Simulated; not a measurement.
# Fe4Pt at 2 levels of theory: results, times and hardware

The system is a crystal of composition Fe4Pt. A run at the r²SCAN level (5 atoms, 14×14×14 k mesh) needed 7.0 min, on 4 threads of an Arm Neoverse N1. Every run below took under ten minutes.

Cell: 5 atoms, space group I4/m, edges of 4.894 Å, angles of 95.1°, 95.1° and 145.4°, 12.71 Å³ per atom. Single points with forces, stress, bands on a path, DOS, Bader charges and populations, run with an electronic-structure code. Settings: a 14×14×14 k mesh; spin-polarised. Each run used 4 threads of an Arm Neoverse N1.
- PBE (plane waves to 420 eV with PAW; started from an earlier run; also fields on a grid): 2.6 min; no gap, pressure 0.0 GPa, largest force 0.000 eV/Å, net moment 11.22 μB
- r²SCAN (plane waves to 500 eV with PAW): 7.0 min; no gap, pressure −1.5 GPa, largest force 0.195 eV/Å, net moment 11.89 μB

No cost ratio is given, since the runs differ in settings.

The r²SCAN run was launched with `dft run input.yaml --threads 4 --pin off --max-ram 8192MiB --backend cpu --events-out ev --progress --plain --runs-dir out`.

Each time is the wall time of a single run on a host shared with other jobs, which makes it rough. The program was a development build of December 2026, and later builds may differ in speed. With spin, its times can include a search for a lower state. Some runs may not have reached the lowest state. Results belong to these settings; their convergence is not shown here.
